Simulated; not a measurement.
The cost of calculations on C2H3Zn

C2H3Zn has 6 atoms, and is taken here as neutral and with spin multiplicity 2. A run at the r²SCAN-D4/def2-SVP level (74 basis functions) needed 3.6 s, on 1 thread of an Arm Neoverse V2.

Neighbour distances: C–C 1.20 Å, Zn–H 1.74 Å, C–H 1.05 to 1.06 Å. No bond of normal length joins C2H2 and ZnH, which come within 2.71 Å. Single points, run with an electronic-structure code. Settings: unrestricted. Hardware for each run: 1 thread of an Arm Neoverse V2.

Method     Basis                    Energy (hartree)  Wall time  Notes
r²SCAN-D4  def2-SVP (74 functions)  −1856.86712       3.6 s      no search from other starts
HF         STO-3G (31 functions)    −1833.83521       3.9 s

No ratio is drawn from the two times, since the runs differ in settings. ⟨S²⟩ of the unrestricted determinant reaches 1.92, against 0.75 for a pure spin state.

The r²SCAN-D4/def2-SVP run was launched with:
    dft run input.yaml --threads 1 --pin off --max-ram 2610MiB --events-out events.jsonl --progress --plain --runs-dir runs

Each time is the wall time of a single run on a shared host, where other jobs can slow it. The program was a development build of December 2026, and later builds may differ in speed. Unless noted, its times include a search for a lower state from other starts. Results belong to these settings; their convergence is not shown here.
